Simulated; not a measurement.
# C4H8F3N: results and run times by method

C4H8F3N (SMILES NCCCC(F)(F)F) has 16 atoms, and is taken here as neutral and with spin multiplicity 1. A run at the CCSD(T)/def2-SVP level (152 basis functions) finished in 5.3 min, on 2 threads of an AMD EPYC (Zen 3). Every run below took under ten minutes.

Neighbour distances include: C–F 1.36 Å, C–N 1.46 Å, C–C 1.51 to 1.53 Å, N–H 1.03 Å. Single points, computed with an electronic-structure code. Hardware for each run: 2 threads of an AMD EPYC (Zen 3).
- MP2 (def2-TZVPP, 360 functions; 8 frozen orbitals): 64 s; energy −510.76400 hartree, correlation energy −1.63916 hartree
- CCSD(T) (def2-SVP, 152 functions; 8 frozen orbitals): 5.3 min; energy −509.88908 hartree, correlation energy −1.37345 hartree

No ratio is drawn from the two times, since the runs differ in settings.

Another geometry was used too. Neighbour distances include: C–F 1.34 to 1.35 Å, C–N 1.45 Å, C–C 1.52 to 1.54 Å, N–H 1.01 Å. Single point, computed with an electronic-structure code. Settings: def2-SVP (152 functions); no search from other starts. r²SCAN-D4 took 2.2 s on 4 threads of an Arm Neoverse V1. Result: energy −510.90221 hartree.

The CCSD(T)/def2-SVP run was launched with `dft run input.yaml --threads 2 --pin off --max-ram 5220MiB --events-out events.jsonl --progress --plain --runs-dir runs`.

Each time is the wall time of a single run on a host shared with other jobs, which makes it rough. The times of the program are those of a development build of December 2026. Unless noted, its times include a search for a lower state from other starts. The results hold for the settings shown, and need not be converged.
